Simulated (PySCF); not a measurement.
# Timings for C2H12BPSi2: X3LYP and PBE0

C2H12BPSi2 (SMILES CB(C[SiH3])P[SiH3]) has 18 atoms, and is taken here as neutral and with spin multiplicity 1. A TDDFT calculation at the PBE0/def2-SVPD level (228 basis functions) finished in 34 s in PySCF, on 1 thread of an Arm Neoverse V1.

Neighbour distances include: Si–P 2.22 Å, B–P 1.88 Å, Si–C 1.91 Å, B–C 1.56 to 1.58 Å. TDDFT calculations with polarisability, run with PySCF 2.14.0 (with in-house routines). Settings: density fitting.
- PBE0 (def2-SVPD, 228 functions; 6 singlets and 2 triplets): 34 s on 1 thread of an Arm Neoverse V1; lowest singlet excitation 4.85 eV, HOMO–LUMO gap 5.98 eV
- X3LYP (IGLO-II, 243 functions; 6 singlets and 2 triplets; Tamm–Dancoff): 26 s on 1 thread of an AMD EPYC 7B13 (Zen 3); lowest singlet excitation 4.90 eV, HOMO–LUMO gap 5.77 eV

No cost ratio is given, since the runs differ in hardware and settings.

Times are wall-clock times, each measured once on a host shared with other jobs, which makes it rough. The results hold for the settings shown, and need not be converged.
